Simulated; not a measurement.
# What HF and r²SCAN cost for CH5FSi3

CH5FSi3 (SMILES F[SiH2]C=[Si]=[SiH2]) has 10 atoms, and is taken here as neutral and with spin multiplicity 1. A run at the r²SCAN-D4/def2-SVP level (107 basis functions) took 2.2 s, on 2 threads of an Arm Neoverse V1. Every run below took under ten seconds.

Neighbour distances include: Si–Si 2.23 Å, Si–F 1.63 Å, Si–C 1.77 to 1.86 Å, Si–H 1.46 to 1.50 Å. Single points, run with an electronic-structure code. Each one ran with 2 threads of an Arm Neoverse V1.

| Method | Basis | Energy (hartree) | Wall time | Notes |
| --- | --- | --- | --- | --- |
| r²SCAN-D4 | def2-SVP (107 functions) | −1008.85327 | 2.2 s | no search from other starts |
| HF | STO-3G (42 functions) | −994.99003 | 0.18 s |  |

No cost ratio is given, since the runs differ in settings.

The r²SCAN-D4/def2-SVP run was launched with `dft run input.yaml --threads 2 --pin off --max-ram 4350MiB --events-out events.jsonl --progress --plain --runs-dir runs`.

Times are wall-clock times, each measured once on a host shared with other jobs, which makes it rough. The times of the program are those of a development build of December 2026. Unless noted, its times include a search for a lower state from other starts. The results hold for the settings shown, and need not be converged.
